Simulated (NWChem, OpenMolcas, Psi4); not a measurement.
# What PBE and CCSD cost for C2H6B

C2H6B (SMILES [CH2]BC) has 9 atoms, and is taken here as neutral and with spin multiplicity 4, which need not be its ground state. A run at the CCSD/6-311+G** level (102 basis functions) took 5.9 min in Psi4, on 1 thread of an Intel Xeon at 2.5 GHz (Skylake/Cascade Lake).

Neighbour distances: B–C 1.53 to 1.56 Å, C–H 1.09 to 1.10 Å, B–H 1.20 Å. Single points, run with Psi4 1.11. Settings: 6-311+G** (102 functions); unrestricted.

| Method | Energy (hartree) | Correlation energy (hartree) | Dipole (D) | Wall time | Hardware | Notes |
| --- | --- | --- | --- | --- | --- | --- |
| PBE | −104.24213 | – | 0.72 | 73 s | 1 thread, Intel Xeon Platinum 8259CL (Cascade Lake) | also forces |
| r²SCAN | −104.33690 | – | 0.52 | 2.6 min | 1 thread, AMD EPYC 7R43 (Zen 3) |  |
| HF | −103.65023 | – | 1.08 | 6.3 s | 1 thread, Intel Xeon Platinum 8488C (Sapphire Rapids) |  |
| HSE06 | −104.26922 | – | 0.62 | 92 s | 1 thread, Intel Xeon Platinum 8488C (Sapphire Rapids) |  |
| ωB97M-V | −104.31221 | – | 0.71 | 6.6 min | 1 thread, Intel Xeon Platinum 8488C (Sapphire Rapids) |  |
| ωB97X-V | −104.35083 | – | 0.73 | 4.9 min | 1 thread, Intel Xeon Platinum 8488C (Sapphire Rapids) |  |
| B2PLYP | −104.26075 | – | – | 33 s | 1 thread, Intel Xeon 6975P-C (Granite Rapids) | 3 frozen orbitals; density fitting for correlation |
| MP2 | −104.00922 | −0.35899 | – | 11 s | 1 thread, Intel Xeon Platinum 8488C (Sapphire Rapids) | 3 frozen orbitals |
| MP3 | −104.04770 | −0.39747 | – | 39 s | 1 thread, AMD EPYC 7R43 (Zen 3) | 3 frozen orbitals |
| CCSD | −104.05692 | −0.40669 | – | 5.9 min | 1 thread, Intel Xeon at 2.5 GHz (Skylake/Cascade Lake) | 3 frozen orbitals |

On like hardware and at like settings, ωB97M-V took about 63 times as long as HF. No ratio to HF is drawn for some of the others, since the runs differ in hardware or settings. MP2 gives 88 % of the correlation energy of CCSD. The T1 diagnostic reaches 0.049, so coupled cluster is less dependable here than usual.

The geometry is the same as above. Single points, computed with OpenMolcas 26.06. Settings: 6-311+G** (102 functions); unrestricted. Each run used 1 thread of an AMD EPYC 7R43 (Zen 3).

| Method | Energy (hartree) | Dipole (D) |
| --- | --- | --- |
| PBE | −104.24213 | 0.72 |
| r²SCAN | −104.33690 | 0.52 |
| HF | −103.65023 | 1.08 |
| PBE0 | −104.25916 | 0.61 |

The geometry is the same as above. Single points, run with NWChem 7.3.0. Settings: 6-311+G** (102 functions); unrestricted. Hardware for each run: 1 thread of an Intel Xeon Platinum 8259CL (Cascade Lake).

| Method | Energy (hartree) | Correlation energy (hartree) | Dipole (D) | Notes |
| --- | --- | --- | --- | --- |
| SVWN5 | −103.33563 | – | 0.65 |  |
| PBE0 | −104.25916 | – | 0.61 |  |
| MP2 | −103.99957 | −0.35360 | – | 3 frozen orbitals |

On like hardware and at like settings, PBE0 took about as long as SVWN5. No ratio to SVWN5 is drawn for MP2, since the runs differ in settings.

The CCSD run was launched with `psi4 job.dat job.out -n 1`.

Times are wall-clock times, each measured once on a host shared with other jobs, which makes it rough. Results belong to these settings; their convergence is not shown here.
